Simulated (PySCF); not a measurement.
# C6H11B at 2 levels of theory: results, times and hardware

C6H11B (SMILES C=CCBC(=C)C) has 18 atoms, and is taken here as neutral and with spin multiplicity 1. An NMR calculation at the PBE0/pcSseg-1 level (174 basis functions) finished in 39 s in PySCF, on 1 thread of an Arm Neoverse N1.

Neighbour distances: C–C 1.34 to 1.50 Å, B–C 1.56 to 1.57 Å, C–H 1.09 to 1.10 Å, B–H 1.21 Å. NMR calculations, run with PySCF 2.14.0 (with in-house routines). Settings: pcSseg-1 (174 functions); density fitting. Each run used 1 thread of an Arm Neoverse N1.
- PBE0 (also field gradients): 39 s; mean C shielding 79.0 ppm, mean H shielding 27.14 ppm, HOMO–LUMO gap 5.71 eV
- WP04: 38 s; mean C shielding 68.5 ppm, mean H shielding 27.73 ppm, HOMO–LUMO gap 4.87 eV

No cost ratio is given, since the runs differ in settings.

Times are wall-clock times, each measured once on a shared host, where other jobs can slow it. Results belong to these settings; their convergence is not shown here.
